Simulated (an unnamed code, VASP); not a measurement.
# The cost of calculations on IrO2

The system is a crystal of composition IrO2. A relaxation of cell and atoms at the r²SCAN level (6 atoms, 10×10×10 k mesh) needed 65 s in the unnamed code, on 1 thread of an AMD EPYC 7R43 (Zen 3).

Starting cell: 6 atoms, space group I4_1/amd, edges of 3.884, 3.884 and 5.522 Å, angles of 110.6°, 110.6° and 90°, 12.05 Å³ per atom. Relaxation of cell and atoms, run with the unnamed code. Settings: plane waves to 500 eV with PAW; a 10×10×10 k mesh; no spin polarisation. r²SCAN took 65 s on 1 thread of an AMD EPYC 7R43 (Zen 3). Result: relaxed volume 12.05 Å³/atom, no gap.

Another cell: 6 atoms, space group I4_1/amd, edges of 5.623 Å, angles of 139.1°, 139.1° and 59.2°, 12.56 Å³ per atom. Single point with forces and stress, computed with VASP 6.6.1. Settings: plane waves to 520 eV with PAW (Ir, O); a 10×10×10 k mesh; no spin polarisation; PBE. Result: no gap, pressure −0.5 GPa, largest force 0.123 eV/Å.

The r²SCAN run was launched with `dft run input.yaml --threads 1 --pin off --max-ram 2560MiB --backend cpu --events-out ev --progress --plain --runs-dir out`.

Each time is the wall time of a single run on a shared host, where other jobs can slow it. The unnamed code was a development build of December 2026, and later builds may differ in speed. Results belong to these settings; their convergence is not shown here.
